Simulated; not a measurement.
# Al47SbO72: results and run times by method

The system is a supercell of composition Al47SbO72. A run at the HSE06 level (120 atoms, 1×1×1 shifted k mesh) needed 39 s, on one NVIDIA GB300 GPU and 8 threads of an Arm Neoverse V2. Every run below took under a minute.

Cell: 120 atoms, edges of 9.548, 9.548 and 13.014 Å, angles of 90°, 90° and 120°, 8.56 Å³ per atom. Single points with forces, populations and analysis of states, computed with an electronic-structure code. Settings: a 1×1×1 shifted k mesh; no spin polarisation; symmetry off.

| Method | Basis | Gap (eV) | Largest force (eV/Å) | Wall time | Hardware |
| --- | --- | --- | --- | --- | --- |
| LDA | PAW, 420 eV | 3.50 | 0.117 | 5.4 s | 1 × NVIDIA H100 + 4 threads, AMD EPYC 7R13 (Zen 3) |
| PBE | PAW, 420 eV | 3.55 | 0.069 | 7.5 s | 1 × NVIDIA H100 + 4 threads, AMD EPYC 7R13 (Zen 3) |
| r²SCAN | PAW, 500 eV | 3.88 | 0.082 | 8.8 s | 1 × NVIDIA H100 + 4 threads, AMD EPYC 7R13 (Zen 3) |
| HSE06 | PAW, 420 eV | 4.65 | 0.206 | 39 s | 1 × NVIDIA GB300 + 8 threads, Arm Neoverse V2 |
| PBE0 | PAW, 420 eV | 5.40 | 0.195 | 51 s | 1 × NVIDIA H100 + 4 threads, AMD EPYC 7R13 (Zen 3) |

No ratio to PBE is drawn for r²SCAN, HSE06 or PBE0, because of different hardware or settings or a GPU on a shared host. The gap is 1.10 eV wider with HSE06 than with PBE.

The HSE06 run was launched with `dft run in.yaml --threads 8 --pin off --max-ram 118750MiB --runs-dir r --events-out ev --progress --plain --backend cuda --devices 0,`.

Times are wall-clock times, each measured once on a shared host, where other jobs can slow it. Other jobs may have used the GPU too. The program was a development build of December 2026, and later builds may differ in speed. Gaps lie between the cell's highest filled and lowest empty level on the k mesh. The 1×1×1 mesh is coarse, and a denser one would cost more. Results belong to these settings; their convergence is not shown here.
